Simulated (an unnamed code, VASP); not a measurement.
# Timings for LuAg2Si2: HSE06

The system is a crystal of composition LuAg2Si2. A run at the HSE06 level (5 atoms, 3×3×3 k mesh) finished in 29 min in VASP, with 1 MPI rank on an AMD EPYC 7R13 (Zen 3).

Cell: 5 atoms, space group I4/mmm, edges of 4.276, 4.276 and 5.949 Å, angles of 68.9°, 68.9° and 90°, 18.74 Å³ per atom. Single point with forces and stress, computed with VASP 6.6.1. Settings: plane waves to 520 eV with PAW (Ag, Lu, Si); a 3×3×3 k mesh; no spin polarisation. HSE06 took 29 min with 1 MPI rank on an AMD EPYC 7R13 (Zen 3). Result: no gap, pressure −2.9 GPa, largest force 0.344 eV/Å.

The time of HSE06 includes a first step with PBE, which took 17 s. A busy host probably lengthened the run of HSE06.

Another cell: 5 atoms, space group I4/mmm, edges of 4.051, 4.051 and 6.123 Å, angles of 70.7°, 70.7° and 90°, 17.77 Å³ per atom. Single point with forces and stress, computed with the unnamed code. Settings: plane waves to 500 eV with PAW; a 5×5×5 k mesh; no spin polarisation; r²SCAN. Result: no gap, pressure 3.8 GPa, largest force 3.185 eV/Å.

The forces show that the atoms are well away from equilibrium.

Each step of the HSE06 run was launched with `mpirun -np 1 vasp_std > vasp.out`.

Each time is the wall time of a single run on a shared host, where other jobs can slow it. The 3×3×3 mesh is coarse, and a denser one would cost more. Results belong to these settings; their convergence is not shown here.
